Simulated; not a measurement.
AlBN: results and run times by method

AlBN has 3 atoms, and is taken here as neutral and with spin multiplicity 2. A run at the CCSDT(Q)/cc-pVTZ level (94 basis functions) finished in 56 s, on one NVIDIA H100 GPU and 2 threads of an AMD EPYC 7R13 (Zen 3).

Neighbour distances: Al–B 2.04 Å, B–N 1.33 Å. Single points, computed with an electronic-structure code. Settings: cc-pVTZ (94 functions).

Method    Energy (hartree)  Correlation energy (hartree)  Dipole (D)  Wall time  Hardware                                            Notes
PBE       −321.70308        –                             –           6.5 s      1 × NVIDIA H100 + 2 threads, AMD EPYC 7R13 (Zen 3)  unrestricted
r²SCAN    −321.85593        –                             7.22        9.5 s      1 × NVIDIA H100 + 2 threads, AMD EPYC 7R13 (Zen 3)  unrestricted; also forces
HF        −320.97837        –                             –           12 s       1 thread, AMD EPYC 7R13 (Zen 3)                     unrestricted
B3LYP     −321.95241        –                             –           7.5 s      1 × NVIDIA H100 + 2 threads, AMD EPYC 7R13 (Zen 3)  unrestricted
r²SCAN0   −321.82777        –                             –           2.6 s      1 × NVIDIA H100 + 2 threads, AMD EPYC 7R13 (Zen 3)  unrestricted
ωB97M-V   −321.88397        –                             2.58        8.5 s      1 × NVIDIA H100 + 2 threads, AMD EPYC 7R13 (Zen 3)  unrestricted; also forces
B2PLYP    −321.73937        –                             –           6.5 s      1 × NVIDIA H100 + 2 threads, AMD EPYC 7R13 (Zen 3)  7 frozen orbitals; unrestricted
RPA@PBE   −321.49205        −0.60743                      –           5.5 s      1 × NVIDIA H100 + 2 threads, AMD EPYC 7R13 (Zen 3)  7 frozen orbitals; unrestricted
CCSD(T)   −321.32368        −0.39898                      –           14 s       1 × NVIDIA H100 + 2 threads, AMD EPYC 7R13 (Zen 3)  7 frozen orbitals; restricted open-shell; also forces
CCSDT(Q)  −321.32808        −0.40338                      –           56 s       1 × NVIDIA H100 + 2 threads, AMD EPYC 7R13 (Zen 3)  7 frozen orbitals; restricted open-shell

No ratio to PBE is drawn for the higher levels, because of different settings or searches for a lower state. ⟨S²⟩ of the unrestricted determinant reaches 1.41, against 0.75 for a pure spin state. CCSDT(Q) lies 4.40 millihartree below CCSD(T). The T1 diagnostic reaches 0.079, so coupled cluster is less dependable here than usual.

The CCSDT(Q) run was launched with:
    dft run in.yaml --threads 2 --pin off --events-out ev --progress --plain --max-ram 16896MiB --backend cuda --devices 0, --max-vram 18GiB

Each time is the wall time of a single run on a host shared with other jobs, which makes it rough. Other jobs may have used the GPU too. The times of the program are those of a development build of December 2026. Unless noted, its times include a search for a lower state from other starts. The results hold for the settings shown, and need not be converged.
